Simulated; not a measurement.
# C2H7NaSi at 2 levels of theory: results, times and hardware

C2H7NaSi has 11 atoms, and is taken here as neutral and with spin multiplicity 1. A run at the r²SCAN-D4/def2-SVP level (96 basis functions) took 4.5 s, on 1 thread of an Arm Neoverse V2. Every run below took under ten seconds.

Neighbour distances include: Na–Si 2.81 Å, Si–C 1.91 Å, Na–C 2.81 Å, C–C 1.52 Å. Single points, computed with an electronic-structure code. Hardware for each run: 1 thread of an Arm Neoverse V2.
- r²SCAN-D4 (def2-SVP, 96 functions; no search from other starts): 4.5 s; energy −531.75228 hartree
- HF (STO-3G, 35 functions): 0.20 s; energy −524.15981 hartree

No ratio is drawn from the two times, since the runs differ in settings.

The r²SCAN-D4/def2-SVP run was launched with `dft run input.yaml --threads 1 --pin off --max-ram 2610MiB --events-out events.jsonl --progress --plain --runs-dir runs`.

Times are wall-clock times, each measured once on a host shared with other jobs, which makes it rough. The times of the program are those of a development build of December 2026. Unless noted, its times include a search for a lower state from other starts. Results belong to these settings; their convergence is not shown here.
